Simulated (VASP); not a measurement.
# What PBE and r²SCAN cost for TaRu14

The system is a supercell of composition TaRu14. A run at the r²SCAN level (15 atoms, 4×4×2 k mesh) took 29 min in VASP, with 1 MPI rank on an AMD EPYC (Zen 5).

Cell: 15 atoms, edges of 5.445, 5.445 and 8.574 Å, angles of 90°, 90° and 120°, 14.68 Å³ per atom. Single points with forces and stress, computed with VASP 6.6.1. Settings: a 4×4×2 k mesh; no spin polarisation.
- PBE (plane waves to 400 eV with PAW (Ru_pv, Ta_pv); also fields on a grid): 7.0 min with 1 MPI rank on an Intel Xeon (Emerald Rapids); no gap, pressure −1.4 GPa, largest force 0.016 eV/Å
- PBEsol (plane waves to 400 eV with PAW (Ru_pv, Ta_pv)): 7.5 min with 1 MPI rank on an AMD EPYC (Zen 5); no gap, pressure −10.9 GPa, largest force 0.134 eV/Å
- r²SCAN (plane waves to 440 eV with PAW (Ru_pv, Ta_pv)): 29 min with 1 MPI rank on an AMD EPYC (Zen 5); no gap, pressure −5.3 GPa, largest force 0.088 eV/Å

No ratio to PBE is drawn for r²SCAN, since the runs differ in hardware and settings. The time of r²SCAN includes a first step with PBE, which took 8.9 min.

Each step of the r²SCAN run was launched with `mpirun -np 1 vasp_std > vasp.out`.

Each time is the wall time of a single run on a host shared with other jobs, which makes it rough. The results hold for the settings shown, and need not be converged.
